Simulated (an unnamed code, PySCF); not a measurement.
# How long does CCSD(T) take for C4H2F?

C4H2F (SMILES [C-]#CC=CF) has 7 atoms, and is taken here with a charge of −1 and with spin multiplicity 1. A run at the CCSD(T)/def2-SVPD level (119 basis functions) took 13 s in the unnamed code, on 2 threads of an Arm Neoverse V1.

Neighbour distances: C–F 1.38 Å, C–C 1.25 to 1.42 Å, C–H 1.09 to 1.10 Å. Single points, run with the unnamed code. Each run used 2 threads of an Arm Neoverse V1.

| Method | Basis | Energy (hartree) | Correlation energy (hartree) | HOMO–LUMO gap (eV) | Wall time | Notes |
| --- | --- | --- | --- | --- | --- | --- |
| PBE0 | def2-TZVPD (206 functions) | −253.18360 | – | 4.88 | 4.2 s | also forces |
| MP2 | def2-TZVPPD (222 functions) | −252.92619 | −0.87328 | – | 5.1 s | 5 frozen orbitals |
| CCSD(T) | def2-SVPD (119 functions) | −252.55032 | −0.78566 | – | 13 s | 5 frozen orbitals |

No ratio to PBE0/def2-TZVPD is drawn for MP2/def2-TZVPPD or CCSD(T)/def2-SVPD, since the runs differ in settings.

Another geometry was used too. Neighbour distances: C–F 1.39 Å, C–C 1.24 to 1.40 Å, C–H 1.09 to 1.10 Å. Single points with forces, computed with PySCF 2.14.0. Each one ran with 1 thread of an Intel Xeon at 2.5 GHz (Skylake/Cascade Lake).

| Method | Basis | Energy (hartree) | Correlation energy (hartree) | HOMO–LUMO gap (eV) | Notes |
| --- | --- | --- | --- | --- | --- |
| SVWN5 | cc-pVTZ (178 functions) | −251.41287 | – | 3.22 |  |
| HF | def2-TZVP (167 functions) | −252.04711 | – | 11.05 |  |
| PBE0 | def2-SVP (80 functions) | −252.87726 | – | 5.44 |  |
| MP2 | def2-TZVP (167 functions) | −252.90829 | −0.86117 | – | 5 frozen orbitals |

The highest filled level lies above zero in at least one run, where the extra charge is then held only by the finite basis.

The CCSD(T)/def2-SVPD run was launched with `dft run input.yaml --threads 2 --pin off --max-ram 4350MiB --events-out events.jsonl --progress --plain --runs-dir runs`.

Each time is the wall time of a single run on a shared host, where other jobs can slow it. The times of the unnamed code are those of a development build of December 2026. Unless noted, its times include a search for a lower state from other starts. Results belong to these settings; their convergence is not shown here.
